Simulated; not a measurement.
The cost of calculations on LiBeH

LiBeH has 3 atoms, and is taken here as neutral and with spin multiplicity 3, which need not be its ground state. A run at the full CI/cc-pVTZ level (74 basis functions) took 47 s, on 1 thread of an Arm Neoverse V2. Every run below took under a minute.

Neighbour distances: Li–Be 2.45 Å, Be–H 1.41 Å, Li–H 1.84 Å. The geometry need not be a minimum. Single points, computed with an electronic-structure code.

Method    Basis                        Energy (hartree)  Correlation energy (hartree)  Dipole (D)  Wall time  Hardware                    Notes
LDA       cc-pVTZ (74 functions)       −22.39139         –                             –           1.5 s      1 thread, Arm Neoverse V2   unrestricted
PBE       cc-pVTZ (74 functions)       −22.70077         –                             –           3.7 s      1 thread, Arm Neoverse V2   unrestricted
r²SCAN    cc-pVTZ (74 functions)       −22.74719         –                             4.06        7.5 s      1 thread, Arm Neoverse V2   unrestricted; also forces
HF        cc-pVTZ (74 functions)       −22.59031         –                             –           0.64 s     1 thread, Arm Neoverse V2   unrestricted
B3LYP     cc-pVTZ (74 functions)       −22.77566         –                             –           4.5 s      1 thread, Arm Neoverse V2   unrestricted
PBE0      cc-pVTZ (74 functions)       −22.71272         –                             4.04        1.9 s      1 thread, Arm Neoverse V2   unrestricted; also forces
r²SCAN0   cc-pVTZ (74 functions)       −22.74567         –                             –           3.3 s      1 thread, Arm Neoverse V2   unrestricted
B2PLYP    cc-pVTZ (74 functions)       −22.71960         –                             –           2.3 s      1 thread, Arm Neoverse V2   2 frozen orbitals; unrestricted
MP2       x2c-TZVPPall (52 functions)  −22.62961         −0.03893                      –           1.6 s      1 thread, Arm Neoverse V2   2 frozen orbitals; restricted open-shell; also forces
RPA@PBE   cc-pVTZ (74 functions)       −22.71434         −0.13316                      –           6.0 s      1 thread, Arm Neoverse V2   2 frozen orbitals; unrestricted
CCSD(T)   cc-pVTZ (74 functions)       −22.64515         −0.05484                      –           16 s       1 thread, Arm Neoverse V2   2 frozen orbitals; unrestricted; also forces
CCSD(T)   def2-QZVPP (101 functions)   −22.64708         −0.05589                      –           10 s       4 threads, Arm Neoverse V2  2 frozen orbitals; unrestricted
CCSDT(Q)  cc-pVTZ (74 functions)       −22.64559         −0.05527                      –           53 s       1 thread, Arm Neoverse V2   2 frozen orbitals; unrestricted
full CI   cc-pVTZ (74 functions)       −22.64558         –                             –           47 s       1 thread, Arm Neoverse V2   2 frozen orbitals; restricted open-shell

No ratio to PBE/cc-pVTZ is drawn for the higher levels, because of different hardware or settings or searches for a lower state. CCSDT(Q)/cc-pVTZ lies 0.44 millihartree below CCSD(T)/cc-pVTZ.

The full CI/cc-pVTZ run was launched with:
    dft run in.yaml --threads 1 --pin off --events-out ev --progress --plain --max-ram 2393MiB

Each time is the wall time of a single run on a host shared with other jobs, which makes it rough. The program was a development build of December 2026, and later builds may differ in speed. Unless noted, its times include a search for a lower state from other starts. Results belong to these settings; their convergence is not shown here.
